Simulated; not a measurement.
# C2H8B2O at 11 levels of theory: results, times and hardware

C2H8B2O (SMILES BCB(C)O) has 13 atoms, and is taken here as neutral and with spin multiplicity 1. A run at the CCSD(T)/def2-TZVPP level (267 basis functions) needed 3.0 min, on 4 threads of an Arm Neoverse V1.

Neighbour distances include: B–O 1.36 Å, B–C 1.54 to 1.60 Å, O–H 0.96 Å, C–H 1.09 to 1.10 Å. Single points, computed with an electronic-structure code. Hardware for each run: 4 threads of an Arm Neoverse V1.

| Method | Basis | Energy (hartree) | Correlation energy (hartree) | HOMO–LUMO gap (eV) | Dipole (D) | Wall time | Notes |
| --- | --- | --- | --- | --- | --- | --- | --- |
| LDA | def2-TZVPP (267 functions) | −204.18993 | – | 4.56 | – | 1.3 s |  |
| revPBE-D4 | def2-TZVPP (267 functions) | −206.03912 | – | 4.76 | – | 2.1 s |  |
| B97M-V | def2-TZVPP (267 functions) | −206.08674 | – | 5.35 | – | 9.0 s |  |
| r²SCAN-D4 | def2-TZVPP (267 functions) | −205.95924 | – | 5.30 | 1.18 | 4.7 s | also forces |
| HSE06-D4 | def2-TZVPP (267 functions) | −205.81958 | – | 6.22 | – | 3.1 s |  |
| PBE0-D4 | def2-TZVPP (267 functions) | −205.83267 | – | 7.01 | – | 2.8 s |  |
| ωB97X-V | def2-TZVPP (267 functions) | −206.02351 | – | 11.59 | – | 8.0 s |  |
| PBE-QIDH | def2-TZVPP (267 functions) | −205.79854 | – | – | – | 6.0 s | 5 frozen orbitals |
| MP2 | def2-QZVPP (525 functions) | −205.62087 | −0.84796 | – | – | 28 s | 5 frozen orbitals |
| RPA@PBE | def2-TZVPP (267 functions) | −206.05437 | −1.33969 | – | – | 6.5 s | 5 frozen orbitals |
| CCSD(T) | def2-TZVPP (267 functions) | −205.63600 | −0.87294 | – | – | 3.0 min | 5 frozen orbitals |

At the same numerical settings on the same kind of machine, PBE-QIDH/def2-TZVPP took about 4.6 times as long as LDA/def2-TZVPP, RPA@PBE/def2-TZVPP about 5.0 times and CCSD(T)/def2-TZVPP about 140 times. No ratio to LDA/def2-TZVPP is drawn for r²SCAN-D4/def2-TZVPP or MP2/def2-QZVPP, since the runs differ in settings.

The CCSD(T)/def2-TZVPP run was launched with `dft run in.yaml --threads 4 --pin off --events-out ev --progress --plain --max-ram 10444MiB`.

Times are wall-clock times, each measured once on a host shared with other jobs, which makes it rough. The program was a development build of December 2026, and later builds may differ in speed. Unless noted, its times include a search for a lower state from other starts. Results belong to these settings; their convergence is not shown here.
